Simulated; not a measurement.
# The cost of calculations on C4H10InN

C4H10InN (SMILES CC#[N+][InH-]([CH3])[CH3]) has 16 atoms, and is taken here as neutral and with spin multiplicity 1. A run at the CCSD(T)/def2-SVP level (146 basis functions) finished in 11 s, on 4 threads of an Intel Xeon 6975P-C (Granite Rapids). Every run below took under a minute.

Neighbour distances include: In–N 2.45 Å, In–C 2.17 Å, C–N 1.15 Å, C–C 1.44 Å. Single points, computed with an electronic-structure code. Settings: core potential. Hardware for each run: 4 threads of an Intel Xeon 6975P-C (Granite Rapids).

| Method | Basis | Energy (hartree) | Correlation energy (hartree) | HOMO–LUMO gap (eV) | Dipole (D) | Wall time | Notes |
| --- | --- | --- | --- | --- | --- | --- | --- |
| LDA | def2-TZVPP (345 functions) | −401.09934 | – | 3.94 | – | 1.4 s |  |
| BLYP-D4 | def2-TZVPP (345 functions) | −403.26098 | – | 3.90 | – | 2.4 s |  |
| B97M-V | def2-TZVPP (345 functions) | −403.38575 | – | 4.52 | – | 8.0 s |  |
| r²SCAN-D4 | def2-TZVPP (345 functions) | −403.32657 | – | 4.41 | 7.00 | 4.1 s | also forces |
| HSE06-D4 | def2-TZVPP (345 functions) | −403.11234 | – | 5.39 | – | 4.1 s |  |
| PBE0-D4 | def2-TZVPP (345 functions) | −403.12746 | – | 6.17 | – | 3.7 s |  |
| ωB97X-V | def2-TZVPP (345 functions) | −403.30251 | – | 10.48 | – | 7.0 s |  |
| PBE-QIDH | def2-TZVPP (345 functions) | −402.88751 | – | – | – | 7.0 s | 9 frozen orbitals |
| MP2 | def2-TZVPP (345 functions) | −402.19817 | −1.18381 | – | – | 6.0 s | 9 frozen orbitals |
| RPA@PBE | def2-TZVPP (345 functions) | −402.83675 | −1.89204 | – | – | 9.0 s | 9 frozen orbitals |
| CCSD(T) | def2-SVP (146 functions) | −401.68155 | −0.91612 | – | – | 11 s | 9 frozen orbitals |

On like hardware and at like settings, PBE-QIDH/def2-TZVPP took about 4.8 times as long as LDA/def2-TZVPP, MP2/def2-TZVPP about 4.1 times and RPA@PBE/def2-TZVPP about 6.2 times. No ratio to LDA/def2-TZVPP is drawn for r²SCAN-D4/def2-TZVPP or CCSD(T)/def2-SVP, since the runs differ in settings.

The CCSD(T)/def2-SVP run was launched with `dft run in.yaml --threads 4 --pin off --events-out ev --progress --plain --max-ram 11315MiB`.

Times are wall-clock times, each measured once on a host shared with other jobs, which makes it rough. The program was a development build of December 2026, and later builds may differ in speed. Unless noted, its times include a search for a lower state from other starts. The results hold for the settings shown, and need not be converged.
